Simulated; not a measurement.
The cost of calculations on Ge4Si4H16

Ge4Si4H16 has 24 atoms, and is taken here as neutral and with spin multiplicity 1. A run at the MP2/def2-SVP level (280 basis functions) finished in 27 s, on 4 threads of an Arm Neoverse V1, building on an earlier run. Every run below took under a minute.

Neighbour distances include: Ge–Ge 2.43 Å, Ge–Si 2.38 to 2.39 Å, Si–Si 2.34 Å, Ge–H 1.54 Å. Single points, computed with an electronic-structure code. Settings: no search from other starts; started from an earlier run. Hardware for each run: 4 threads of an Arm Neoverse V1.

Method     Basis                      Energy (hartree)  Correlation energy (hartree)  HOMO–LUMO gap (eV)  Wall time  Notes
PBE-D4     def2-SVP (280 functions)   −9472.38178       –                             5.31                10 s
r²SCAN-D4  def2-TZVP (436 functions)  −9475.56084       –                             5.55                41 s
HF         def2-TZVP (436 functions)  −9466.58826       –                             12.08               41 s
PBE0-D4    def2-SVP (280 functions)   −9472.73866       –                             7.03                22 s
MP2        def2-SVP (280 functions)   −9466.46248       −1.33590                      –                   27 s       56 frozen orbitals

No ratio to PBE-D4/def2-SVP is drawn for r²SCAN-D4/def2-TZVP, PBE0-D4/def2-SVP or MP2/def2-SVP, because of different settings or a start from an earlier run.

The MP2/def2-SVP run was launched with:
    dft run in.yaml --threads 4 --pin off --events-out ev --progress --plain --max-ram 6963MiB

Times are wall-clock times, each measured once on a host shared with other jobs, which makes it rough. The program was a development build of December 2026, and later builds may differ in speed. Results belong to these settings; their convergence is not shown here.
